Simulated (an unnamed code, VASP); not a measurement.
# Timings for LaAgS2: r²SCAN

The system is a crystal of composition LaAgS2. A relaxation of cell and atoms at the r²SCAN+rVV10 level (8 atoms, 6×6×2 k mesh) took 70 s in the unnamed code, on 4 threads of an Arm Neoverse V1.

Starting cell: 8 atoms, space group P4/nmm, edges of 3.925, 3.925 and 11.620 Å, angles of 90°, 22.38 Å³ per atom. Relaxation of cell and atoms, run with the unnamed code. Further output: fields on a grid. Settings: plane waves to 500 eV with PAW; a 6×6×2 k mesh; no spin polarisation. r²SCAN+rVV10 took 70 s on 4 threads of an Arm Neoverse V1. Result: relaxed volume 23.41 Å³/atom, no gap.

The cell is the same as at the start above. Single point with forces and stress, computed with VASP 6.6.1. Settings: plane waves to 630 eV with PAW (Ag_sv_GW, La, S); a 6×6×2 k mesh; no spin polarisation; PBEsol. Result: no gap, pressure −0.1 GPa, largest force 0.010 eV/Å.

The r²SCAN+rVV10 run was launched with `dft run input.yaml --threads 4 --pin off --max-ram 4608MiB --backend cpu --events-out ev --progress --plain --runs-dir out`.

Each time is the wall time of a single run on a host shared with other jobs, which makes it rough. The times of the unnamed code are those of a development build of December 2026. The results hold for the settings shown, and need not be converged.
